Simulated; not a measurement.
# ZnN2H3SF: results and run times by method

ZnN2H3SF has 8 atoms, and is taken here as neutral and with spin multiplicity 3, which need not be its ground state. A run at the PBE0/def2-TZVPD level (238 basis functions) needed 34 s, on 2 threads of an Arm Neoverse V1. Every run below took under a minute.

Neighbour distances include: Zn–S 2.76 Å, Zn–F 1.75 Å, Zn–N 1.90 to 2.31 Å, N–S 1.69 to 1.77 Å. Single point, computed with an electronic-structure code. Settings: def2-TZVPD (238 functions); unrestricted. PBE0 took 34 s on 2 threads of an Arm Neoverse V1. Result: energy −2388.13319 hartree.

Another geometry was used too. Neighbour distances include: Zn–S 2.67 Å, Zn–F 1.71 Å, Zn–N 1.88 to 2.30 Å, N–S 1.67 to 1.77 Å. Single point, computed with an electronic-structure code. Settings: def2-SVP (106 functions); unrestricted; no search from other starts. r²SCAN-D4 took 5.7 s on 2 threads of an Arm Neoverse V1. Result: energy −2387.92760 hartree.

The PBE0/def2-TZVPD run was launched with `dft run input.yaml --threads 2 --pin off --max-ram 4350MiB --events-out events.jsonl --progress --plain --runs-dir runs`.

Times are wall-clock times, each measured once on a host shared with other jobs, which makes it rough. The program was a development build of December 2026, and later builds may differ in speed. Unless noted, its times include a search for a lower state from other starts. Results belong to these settings; their convergence is not shown here.
